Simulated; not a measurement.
# HfHO2: results and run times by method

HfHO2 has 4 atoms, and is taken here as neutral and with spin multiplicity 6, which need not be its ground state. A run at the CCSDT(Q)/def2-SVP level (65 basis functions) needed 24 s, on one NVIDIA H100 GPU and 2 threads of an AMD EPYC 7R13 (Zen 3).

Neighbour distances: Hf–O 1.95 Å, Hf–H 1.88 Å. Single points, run with an electronic-structure code. Settings: def2-SVP (65 functions); unrestricted; core potential.

| Method | Energy (hartree) | Correlation energy (hartree) | Wall time | Hardware | Notes |
| --- | --- | --- | --- | --- | --- |
| PBE | −198.52393 | – | 34 s | 1 thread, AMD EPYC 7R13 (Zen 3) |  |
| B97M-V | −198.59634 | – | 93 s | 1 thread, AMD EPYC 7R13 (Zen 3) |  |
| r²SCAN | −198.60750 | – | 63 s | 1 thread, AMD EPYC 7R13 (Zen 3) |  |
| HF | −197.45318 | – | 7.5 s | 1 thread, AMD EPYC 7R13 (Zen 3) |  |
| B3LYP | −198.66548 | – | 37 s | 1 thread, AMD EPYC 7R13 (Zen 3) |  |
| PBE0 | −198.47584 | – | 23 s | 1 thread, AMD EPYC 7R13 (Zen 3) |  |
| ωB97M-V | −198.50521 | – | 53 s | 1 thread, AMD EPYC 7R13 (Zen 3) |  |
| B2PLYP | −198.33780 | – | 43 s | 1 thread, AMD EPYC 7R13 (Zen 3) | 6 frozen orbitals |
| RPA@PBE | −198.03178 | −0.77934 | 29 s | 1 thread, AMD EPYC 7R13 (Zen 3) | 6 frozen orbitals |
| CCSD(T) | −197.82827 | −0.37509 | 69 s | 1 thread, AMD EPYC 7R13 (Zen 3) | 6 frozen orbitals |
| CCSDT(Q) | −197.83053 | −0.37735 | 24 s | 1 × NVIDIA H100 + 2 threads, AMD EPYC 7R13 (Zen 3) | 6 frozen orbitals |

No ratio to PBE is drawn for the higher levels, because of different hardware or searches for a lower state. CCSDT(Q) lies 2.26 millihartree below CCSD(T).

The CCSDT(Q) run was launched with `dft run in.yaml --threads 2 --pin off --events-out ev --progress --plain --max-ram 16896MiB --backend cuda --devices 0, --max-vram 18GiB`.

Times are wall-clock times, each measured once on a host shared with other jobs, which makes it rough. Other jobs may have used the GPU too. The program was a development build of December 2026, and later builds may differ in speed. Unless noted, its times include a search for a lower state from other starts. Results belong to these settings; their convergence is not shown here.
